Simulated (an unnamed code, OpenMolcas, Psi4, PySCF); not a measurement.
# What PBE and CCSD(T) cost for HOI

HOI has 3 atoms, and is taken here with a charge of +1 and with spin multiplicity 2. A run at the CCSD(T)/def2-TZVPP level (95 basis functions) needed 59 s in the unnamed code, on 1 thread of an Arm Neoverse V2. Every run below took under ten minutes.

Neighbour distances: O–I 1.97 Å, O–H 0.96 Å. Single points, computed with the unnamed code. Settings: unrestricted.

| Method | Basis | Energy (hartree) | Correlation energy (hartree) | Wall time | Hardware | Notes |
| --- | --- | --- | --- | --- | --- | --- |
| PBE | def2-TZVPP (95 functions) | −373.09397 | – | 11 s | 1 thread, Arm Neoverse V2 | core potential |
| revPBE | def2-TZVPP (95 functions) | −373.20488 | – | 11 s | 1 thread, Arm Neoverse V2 | core potential |
| r²SCAN | def2-TZVPP (95 functions) | −373.25317 | – | 25 s | 1 thread, Arm Neoverse V2 | core potential |
| HF | def2-TZVPP (95 functions) | −371.75621 | – | 12 s | 1 thread, Arm Neoverse V2 | core potential |
| B3LYP | def2-TZVPP (95 functions) | −373.26907 | – | 11 s | 1 thread, Arm Neoverse V2 | core potential |
| HSE06 | def2-TZVPP (95 functions) | −373.09897 | – | 11 s | 1 thread, Arm Neoverse V2 | core potential |
| ωB97M-V | def2-TZVPP (95 functions) | −373.12883 | – | 73 s | 1 thread, Arm Neoverse V2 | core potential |
| B2PLYP | def2-TZVPP (95 functions) | −372.95903 | – | 18 s | 1 thread, Arm Neoverse V2 | 5 frozen orbitals; core potential |
| MP2 | def2-TZVPP (95 functions) | −372.47549 | −0.71928 | 17 s | 1 thread, Arm Neoverse V2 | 5 frozen orbitals; core potential |
| RPA@PBE | def2-TZVPP (95 functions) | −372.70505 | −0.98381 | 21 s | 1 thread, Arm Neoverse V2 | 5 frozen orbitals; core potential |
| CCSD(T) | def2-TZVPP (95 functions) | −372.47578 | −0.71956 | 59 s | 1 thread, Arm Neoverse V2 | 5 frozen orbitals; core potential |
| CCSDT | STO-3G (33 functions) | −6924.88579 | −0.08999 | 1.5 s | 1 thread, AMD EPYC 9R45 (Zen 5) | 19 frozen orbitals |
| CCSDT(Q) | STO-3G (33 functions) | −6924.88638 | −0.09059 | 1.8 s | 1 thread, AMD EPYC 9R45 (Zen 5) | 19 frozen orbitals |
| CCSDTQ | STO-3G (33 functions) | −6924.88645 | −0.09066 | 1.7 min | 1 thread, AMD EPYC 9R45 (Zen 5) | 19 frozen orbitals |
| full CI | STO-3G (33 functions) | −6924.88648 | – | 1.8 s | 1 thread, AMD EPYC 9R45 (Zen 5) | 19 frozen orbitals |

No ratio to PBE/def2-TZVPP is drawn for the higher levels, because of different hardware or settings or searches for a lower state. MP2/def2-TZVPP gives 100 % of the correlation energy of CCSD(T)/def2-TZVPP. The T1 diagnostic reaches 0.082, so coupled cluster is less dependable here than usual.

The geometry is the same as above. Single points, computed with Psi4 1.11. Settings: def2-TZVPP (95 functions); unrestricted; core potential. Each run used 1 thread of an Intel Xeon at 2.5 GHz (Skylake/Cascade Lake).

| Method | Energy (hartree) | Correlation energy (hartree) | Notes |
| --- | --- | --- | --- |
| BLYP | −373.12603 | – | also forces |
| r²SCAN | −373.25294 | – | also forces |
| HF | −371.75621 | – | also forces |
| TPSSh | −373.08383 | – | also forces |
| B2PLYP | −372.95903 | – | 5 frozen orbitals; density fitting for correlation |
| MP2 | −372.47549 | −0.71928 | 5 frozen orbitals |
| MP3 | −372.43990 | −0.68369 | 5 frozen orbitals |
| CCSD | −372.45475 | −0.69854 | 5 frozen orbitals |

MP2 gives 103 % of the correlation energy of CCSD.

The geometry is the same as above. Single points, computed with PySCF 2.14.0. Settings: def2-TZVPP (95 functions); unrestricted; core potential.

| Method | Energy (hartree) | Correlation energy (hartree) | Notes |
| --- | --- | --- | --- |
| PBE | −373.09398 | – |  |
| r²SCAN | −373.25317 | – |  |
| B3LYP | −373.26907 | – |  |
| B2PLYP | −372.95903 | – | 5 frozen orbitals |
| CCSD(T) | −372.47578 | −0.71956 | 5 frozen orbitals |

The geometry is the same as above. Single points, computed with OpenMolcas 26.06. Settings: def2-TZVPP (95 functions); unrestricted; core potential. Each run used 1 thread of an Arm Neoverse V1.

| Method | Energy (hartree) |
| --- | --- |
| PBE | −373.09397 |
| r²SCAN | −373.25317 |
| HF | −371.75621 |
| PBE0 | −373.10357 |

The CCSD(T)/def2-TZVPP (unnamed code) run was launched with `dft run molecule.yaml --threads 1 --pin off --max-ram 3480MiB --events-out events.jsonl --progress --plain --runs-dir runs`.

Each time is the wall time of a single run on a host shared with other jobs, which makes it rough. The unnamed code was a development build of December 2026, and later builds may differ in speed. Unless noted, its times include a search for a lower state from other starts. Results belong to these settings; their convergence is not shown here.
